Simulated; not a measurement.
# CH6CuSbSi: results and run times by method

CH6CuSbSi has 10 atoms, and is taken here as neutral and with spin multiplicity 1. A run at the r²SCAN-D4/def2-SVP level (119 basis functions) needed 8.1 s, on 2 threads of an Intel Xeon at 2.5 GHz (Skylake/Cascade Lake). Every run below took under a minute.

Neighbour distances include: C–Sb 2.11 Å, Cu–Si 2.35 Å, Si–C 1.98 Å, Sb–H 1.72 Å. Single points, run with an electronic-structure code. Each one ran with 2 threads of an Intel Xeon at 2.5 GHz (Skylake/Cascade Lake).

| Method | Basis | Energy (hartree) | Wall time | Notes |
| --- | --- | --- | --- | --- |
| r²SCAN-D4 | def2-SVP (119 functions) | −2211.56238 | 8.1 s | no search from other starts; core potential |
| HF | STO-3G (65 functions) | −8198.03945 | 18 s |  |

No ratio is drawn from the two times, since the runs differ in settings.

The r²SCAN-D4/def2-SVP run was launched with `dft run input.yaml --threads 2 --pin off --max-ram 4350MiB --events-out events.jsonl --progress --plain --runs-dir runs`.

Times are wall-clock times, each measured once on a host shared with other jobs, which makes it rough. The program was a development build of December 2026, and later builds may differ in speed. Unless noted, its times include a search for a lower state from other starts. Results belong to these settings; their convergence is not shown here.
